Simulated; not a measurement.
# What HF and r²SCAN cost for C2H7GaOS

C2H7GaOS has 12 atoms, and is taken here as neutral and with spin multiplicity 1. A run at the r²SCAN-D4/def2-SVP level (127 basis functions) took 1.4 s, on 2 threads of an Intel Xeon 6975P-C (Granite Rapids).

Neighbour distances include: Ga–O 2.14 Å, Ga–C 2.03 to 2.04 Å, C–S 1.81 Å, C–O 1.47 Å. Single points, computed with an electronic-structure code. Each one ran with 2 threads of an Intel Xeon 6975P-C (Granite Rapids).
- r²SCAN-D4 (def2-SVP, 127 functions; no search from other starts): 1.4 s; energy −2478.05230 hartree, HOMO–LUMO gap 4.82 eV
- HF (STO-3G, 49 functions): 0.24 s; energy −2446.74875 hartree

No ratio is drawn from the two times, since the runs differ in settings.

The r²SCAN-D4/def2-SVP run was launched with `dft run input.yaml --threads 2 --pin off --max-ram 5220MiB --events-out events.jsonl --progress --plain --runs-dir runs`.

Each time is the wall time of a single run on a shared host, where other jobs can slow it. The program was a development build of December 2026, and later builds may differ in speed. Unless noted, its times include a search for a lower state from other starts. The results hold for the settings shown, and need not be converged.
